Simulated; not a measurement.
# Timings for Si2H4S: LDA, CCSD(T) and more

Si2H4S (SMILES [SiH2]1[SiH2]S1) has 7 atoms, and is taken here as neutral and with spin multiplicity 1. A run at the CCSD(T)/def2-TZVPP level (182 basis functions) took 9.5 s, on 2 threads of an Intel Xeon 6975P-C (Granite Rapids). Every run below took under ten seconds.

Neighbour distances: Si–S 2.15 Å, Si–Si 2.24 Å, Si–H 1.48 Å. Single points, run with an electronic-structure code. Each run used 2 threads of an Intel Xeon 6975P-C (Granite Rapids).

| Method | Basis | Energy (hartree) | Correlation energy (hartree) | HOMO–LUMO gap (eV) | Dipole (D) | Wall time | Notes |
| --- | --- | --- | --- | --- | --- | --- | --- |
| LDA | def2-TZVPP (182 functions) | −975.91728 | – | 4.94 | – | 0.65 s |  |
| revPBE-D4 | def2-TZVPP (182 functions) | −979.46078 | – | 5.09 | – | 1.0 s |  |
| B97M-V | def2-TZVPP (182 functions) | −979.39026 | – | 5.44 | – | 3.5 s |  |
| r²SCAN-D4 | def2-TZVPP (182 functions) | −979.55676 | – | 5.56 | 1.38 | 2.0 s | also forces |
| HSE06-D4 | def2-TZVPP (182 functions) | −979.23609 | – | 6.12 | – | 1.6 s |  |
| PBE0-D4 | def2-TZVPP (182 functions) | −979.25726 | – | 6.88 | – | 1.4 s |  |
| ωB97X-V | def2-TZVPP (182 functions) | −979.48112 | – | 11.04 | – | 3.5 s |  |
| B2PLYP | def2-TZVPP (182 functions) | −979.25996 | – | – | – | 2.4 s | 15 frozen orbitals |
| MP2 | def2-QZVPP (330 functions) | −978.25632 | −0.44992 | – | – | 7.5 s | 15 frozen orbitals |
| RPA@PBE | def2-TZVPP (182 functions) | −978.49649 | −0.76549 | – | – | 1.9 s | 15 frozen orbitals |
| CCSD(T) | def2-TZVPP (182 functions) | −978.26138 | −0.48377 | – | – | 9.5 s | 15 frozen orbitals |

At the same numerical settings on the same kind of machine, B2PLYP/def2-TZVPP took about 2.4 times as long as revPBE-D4/def2-TZVPP, RPA@PBE/def2-TZVPP about 1.9 times and CCSD(T)/def2-TZVPP about 9.5 times. No ratio to revPBE-D4/def2-TZVPP is drawn for r²SCAN-D4/def2-TZVPP or MP2/def2-QZVPP, since the runs differ in settings.

The CCSD(T)/def2-TZVPP run was launched with `dft run in.yaml --threads 2 --pin off --events-out ev --progress --plain --max-ram 4352MiB`.

Each time is the wall time of a single run on a shared host, where other jobs can slow it. The program was a development build of December 2026, and later builds may differ in speed. Unless noted, its times include a search for a lower state from other starts. The results hold for the settings shown, and need not be converged.
